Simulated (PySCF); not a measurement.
# What B97-D and PBE0 cost for C4H11NSi

C4H11NSi (SMILES [SiH3]N1CCCC1) has 17 atoms, and is taken here as neutral and with spin multiplicity 1. An NMR calculation at the PBE0/pcSseg-1 level (164 basis functions) finished in 13 s in PySCF, on 1 thread of an Arm Neoverse V2. Every run below took under a minute.

Neighbour distances include: Si–N 1.71 Å, C–N 1.44 to 1.45 Å, C–C 1.52 to 1.54 Å, Si–H 1.46 to 1.48 Å. NMR calculations, run with PySCF 2.14.0 (with in-house routines). Settings: density fitting. Hardware for each run: 1 thread of an Arm Neoverse V2.

| Method | Basis | Mean C shielding (ppm) | Mean H shielding (ppm) | HOMO–LUMO gap (eV) | Wall time | Notes |
| --- | --- | --- | --- | --- | --- | --- |
| B97-D | 6-31G (80 functions) | 155.0 | 30.00 | 4.90 | 8.4 s | continuum solvent, tetrahydrofuran |
| PBE0 | pcSseg-1 (164 functions) | 145.3 | 28.67 | 6.94 | 13 s |  |

No ratio is drawn from the two times, since the runs differ in settings.

Times are wall-clock times, each measured once on a host shared with other jobs, which makes it rough. The results hold for the settings shown, and need not be converged.
